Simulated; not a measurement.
# How long does HSE06 take for Ga32As33?

The system is a supercell of composition Ga32As33 with a charge of +1 per cell. A run at the HSE06 level (65 atoms, 1×1×1 shifted k mesh) finished in 41 s, on one NVIDIA GB200 GPU and 8 threads of an Arm Neoverse V2. Every run below took under a minute.

Cell: 65 atoms, edges of 11.320 Å, angles of 90°, 22.32 Å³ per atom. Single point with forces, populations and analysis of states, run with an electronic-structure code. Settings: plane waves to 420 eV with PAW; a 1×1×1 shifted k mesh; no spin polarisation; symmetry off. HSE06 took 41 s on one NVIDIA GB200 GPU and 8 threads of an Arm Neoverse V2. Result: largest force 0.151 eV/Å.

At one k point in this cell, the results of HSE06 may be off.

Starting cell: 65 atoms, edges of 11.320 Å, angles of 90°, 22.32 Å³ per atom. Its atoms' positions may differ from those above. Relaxation of the atoms, computed with an electronic-structure code. Further output: populations. Settings: plane waves to 420 eV with PAW; a 1×1×1 shifted k mesh; no spin polarisation; symmetry off. PBEsol took 11 s on one NVIDIA GB200 GPU and 8 threads of an Arm Neoverse V2. Result: gap 1.04 eV.

The HSE06 run was launched with `dft run in.yaml --threads 8 --pin off --max-ram 118750MiB --runs-dir r --events-out ev --progress --plain --backend cuda --devices 0, --max-vram 170GiB`.

Each time is the wall time of a single run on a host shared with other jobs, which makes it rough. Other jobs may have used the GPU too. The program was a development build of December 2026, and later builds may differ in speed. Gaps lie between the cell's highest filled and lowest empty level on the k mesh. Results belong to these settings; their convergence is not shown here.
